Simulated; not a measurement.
# Timings for TiSi: PBE and r²SCAN

The system is a crystal of composition TiSi. A relaxation of cell and atoms at the r²SCAN level (4 atoms, 6×6×4 k mesh) finished in 44 s, on 1 thread of an Intel Xeon 6975P-C (Granite Rapids).

Starting cell: 4 atoms, space group P6_3mc, edges of 3.549, 3.549 and 5.683 Å, angles of 90°, 90° and 120°, 15.50 Å³ per atom. Relaxations of cell and atoms, computed with an electronic-structure code. Settings: a 6×6×4 k mesh; no spin polarisation.
- PBE (plane waves to 420 eV with PAW): 48 s on 1 thread of an Intel Xeon Platinum 8488C (Sapphire Rapids); relaxed volume 20.72 Å³/atom, no gap
- r²SCAN (plane waves to 500 eV with PAW): 44 s on 1 thread of an Intel Xeon 6975P-C (Granite Rapids); relaxed volume 20.62 Å³/atom, no gap

No ratio is drawn from the two times, since the runs differ in hardware and settings.

The r²SCAN run was launched with `dft run input.yaml --threads 1 --pin off --max-ram 3072MiB --backend cpu --events-out ev --progress --plain --runs-dir out`.

Each time is the wall time of a single run on a shared host, where other jobs can slow it. The times of the program are those of a development build of December 2026. The results hold for the settings shown, and need not be converged.
